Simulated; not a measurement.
# What PBE and r²SCAN cost for Au2Br

The system is a crystal of composition Au2Br. A run at the r²SCAN level (6 atoms, 8×8×4 k mesh) took 37 s, on 1 thread of an Intel Xeon Platinum 8259CL (Cascade Lake). Every run below took under five minutes.

Starting cell: 6 atoms, space group P4/nmm, edges of 4.035, 4.035 and 8.253 Å, angles of 90°, 22.39 Å³ per atom. Relaxation of cell and atoms, run with an electronic-structure code. Settings: plane waves to 420 eV with PAW; a 4×4×2 k mesh; no spin polarisation. PBE took 69 s on 1 thread of an Intel Xeon Platinum 8259CL (Cascade Lake). Result: relaxed volume 23.76 Å³/atom, no gap.

Another cell: 6 atoms, space group P4/nmm, edges of 3.874, 3.874 and 9.887 Å, angles of 90°, 24.73 Å³ per atom. Single point with forces and stress, computed with an electronic-structure code. Settings: plane waves to 500 eV with PAW; an 8×8×4 k mesh; no spin polarisation. r²SCAN took 37 s on 1 thread of an Intel Xeon Platinum 8259CL (Cascade Lake). Result: no gap, pressure −1.9 GPa, largest force 0.171 eV/Å.

The r²SCAN run was launched with `dft run input.yaml --threads 1 --pin off --max-ram 2560MiB --backend cpu --events-out ev --progress --plain --runs-dir out`.

Each time is the wall time of a single run on a shared host, where other jobs can slow it. The program was a development build of December 2026, and later builds may differ in speed. The results hold for the settings shown, and need not be converged.
